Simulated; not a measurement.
# C5H8FNS: results and run times by method

C5H8FNS (SMILES C=CC(F)CC(N)=S) has 16 atoms, and is taken here as neutral and with spin multiplicity 1. A run at the CCSD(T)/def2-SVP level (156 basis functions) needed 56 s, on 4 threads of an Arm Neoverse V1. Every run below took under a minute.

Neighbour distances include: C–S 1.65 Å, C–F 1.40 Å, C–N 1.35 Å, C–C 1.33 to 1.53 Å. Single points, computed with an electronic-structure code. Each one ran with 4 threads of an Arm Neoverse V1.

| Method | Basis | Energy (hartree) | Correlation energy (hartree) | Wall time | Notes |
| --- | --- | --- | --- | --- | --- |
| MP2 | def2-TZVPP (371 functions) | −746.99127 | −1.44711 | 14 s | 12 frozen orbitals |
| CCSD(T) | def2-SVP (156 functions) | −746.26748 | −1.26241 | 56 s | 12 frozen orbitals |

No cost ratio is given, since the runs differ in settings.

Another geometry was used too. Neighbour distances include: C–S 1.64 Å, C–F 1.39 Å, C–N 1.34 Å, C–C 1.32 to 1.54 Å. Single point, run with an electronic-structure code. Settings: def2-SVP (156 functions); no search from other starts. r²SCAN-D4 took 2.4 s on 4 threads of an Arm Neoverse V1. Result: energy −747.51554 hartree.

The CCSD(T)/def2-SVP run was launched with `dft run input.yaml --threads 4 --pin off --max-ram 7830MiB --events-out events.jsonl --progress --plain --runs-dir runs`.

Each time is the wall time of a single run on a host shared with other jobs, which makes it rough. The times of the program are those of a development build of December 2026. Unless noted, its times include a search for a lower state from other starts. Results belong to these settings; their convergence is not shown here.
